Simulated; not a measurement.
# The cost of calculations on CH2AlLi2N

CH2AlLi2N (SMILES [Li][Al]([Li])[CH]=N) has 7 atoms, and is taken here as neutral and with spin multiplicity 1. A run at the CCSD(T)/def2-TZVPP level (170 basis functions) finished in 37 s, on 2 threads of an Arm Neoverse V2. Every run below took under a minute.

Neighbour distances include: Al–C 2.04 Å, Li–Al 2.71 Å, C–N 1.28 Å, N–H 1.03 Å. Single points, computed with an electronic-structure code. Settings: def2-TZVPP (170 functions). Each run used 2 threads of an Arm Neoverse V2.
- PBE-D4: 3.6 s; energy −351.21262 hartree
- r²SCAN-D4: 6.5 s; energy −351.40491 hartree
- B3LYP-D4: 2.5 s; energy −351.54798 hartree
- PBE0-D4: 3.0 s; energy −351.24135 hartree, HOMO–LUMO gap 2.21 eV
- ωB97M-V: 13 s; energy −351.43185 hartree
- CCSD(T) (7 frozen orbitals): 37 s; energy −350.84113 hartree, correlation energy −0.57219 hartree

At the same numerical settings on the same kind of machine, r²SCAN-D4 took about 1.8 times as long as PBE-D4, ωB97M-V about 3.7 times and CCSD(T) about 10 times.

The CCSD(T) run was launched with `dft run in.yaml --threads 2 --pin off --events-out ev --progress --plain --max-ram 4352MiB`.

Each time is the wall time of a single run on a shared host, where other jobs can slow it. The times of the program are those of a development build of December 2026. Unless noted, its times include a search for a lower state from other starts. Results belong to these settings; their convergence is not shown here.
